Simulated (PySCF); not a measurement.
# How long does PBE0 take for C3H9BClN?

C3H9BClN (SMILES CB(Cl)N(C)C) has 15 atoms, and is taken here as neutral and with spin multiplicity 1. An NMR calculation at the PBE0/6-31++G** level (166 basis functions) finished in 14 s in PySCF, on 1 thread of an Arm Neoverse V2.

Neighbour distances include: B–Cl 1.75 Å, C–N 1.45 Å, B–N 1.39 Å, B–C 1.59 Å. NMR calculations, run with PySCF 2.14.0 (with in-house routines). Settings: density fitting. Each one ran with 1 thread of an Arm Neoverse V2.

| Method | Basis | Mean C shielding (ppm) | Mean H shielding (ppm) | HOMO–LUMO gap (eV) | Wall time | Notes |
| --- | --- | --- | --- | --- | --- | --- |
| B3LYP | pcSseg-1 (154 functions) | 152.3 | 29.56 | 7.49 | 12 s | continuum solvent, chloroform |
| PBE0 | 6-31++G** (166 functions) | 170.2 | 29.66 | 7.08 | 14 s |  |

No cost ratio is given, since the runs differ in settings.

Times are wall-clock times, each measured once on a host shared with other jobs, which makes it rough. Results belong to these settings; their convergence is not shown here.
